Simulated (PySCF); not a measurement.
# How long does PBE0 take for C8H8O?

C8H8O (SMILES C1=CC2C3C=CC1OC23) has 17 atoms, and is taken here as neutral and with spin multiplicity 1. An NMR calculation at the PBE0/cc-pVDZ level (166 basis functions) needed 25 s in PySCF, on 1 thread of an Arm Neoverse V1. Every run below took under a minute.

Neighbour distances: C–O 1.38 to 1.43 Å, C–C 1.34 to 1.58 Å, C–H 1.09 to 1.10 Å. NMR calculations, run with PySCF 2.14.0 (with in-house routines). Settings: density fitting. Each one ran with 1 thread of an Arm Neoverse V1.
- CAM-B3LYP (pcSseg-1, 193 functions): 41 s; mean C shielding 94.6 ppm, mean H shielding 26.87 ppm, HOMO–LUMO gap 8.94 eV
- PBE0 (cc-pVDZ, 166 functions): 25 s; mean C shielding 113.6 ppm, mean H shielding 26.85 ppm, HOMO–LUMO gap 6.50 eV

No ratio is drawn from the two times, since the runs differ in settings.

Times are wall-clock times, each measured once on a host shared with other jobs, which makes it rough. The results hold for the settings shown, and need not be converged.
